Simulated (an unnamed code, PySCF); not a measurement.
C6H9B at 4 levels of theory: results, times and hardware

C6H9B (SMILES BC(=C)C=CC=C) has 16 atoms, and is taken here as neutral and with spin multiplicity 1. A run at the CCSD(T)/def2-SVP level (143 basis functions) finished in 1.9 min in the unnamed code, on 2 threads of an AMD EPYC (Zen 3).

Neighbour distances: C–C 1.36 to 1.47 Å, B–C 1.55 Å, C–H 1.10 to 1.11 Å, B–H 1.22 Å. Single points, run with the unnamed code. Each run used 2 threads of an AMD EPYC (Zen 3).

Method   Basis                       Energy (hartree)  Correlation energy (hartree)  Wall time  Notes
MP2      def2-TZVPP (343 functions)  −258.21191        −1.06232                      41 s       7 frozen orbitals
CCSD(T)  def2-SVP (143 functions)    −257.85674        −0.98727                      1.9 min    7 frozen orbitals

No cost ratio is given, since the runs differ in settings.

Another geometry was used too. Neighbour distances: C–C 1.33 to 1.46 Å, B–C 1.55 Å, C–H 1.08 to 1.09 Å, B–H 1.17 Å. NMR calculation, computed with PySCF 2.14.0 (with in-house routines). Settings: pcSseg-1 (164 functions); density fitting. WP04 result: mean C shielding 32.0 ppm, mean H shielding 25.97 ppm, HOMO–LUMO gap 3.57 eV.

Another geometry was used too. Neighbour distances: C–C 1.33 to 1.45 Å, B–C 1.57 Å, C–H 1.08 to 1.10 Å, B–H 1.17 Å. Single point, run with the unnamed code. Settings: def2-SVP (143 functions); no search from other starts. r²SCAN-D4 took 6.3 s on 2 threads of an AMD EPYC (Zen 3). Result: energy −258.45451 hartree, HOMO–LUMO gap 3.36 eV.

The CCSD(T)/def2-SVP run was launched with:
    dft run input.yaml --threads 2 --pin off --max-ram 5220MiB --events-out events.jsonl --progress --plain --runs-dir runs

Each time is the wall time of a single run on a host shared with other jobs, which makes it rough. The unnamed code was a development build of December 2026, and later builds may differ in speed. Unless noted, its times include a search for a lower state from other starts. The results hold for the settings shown, and need not be converged.
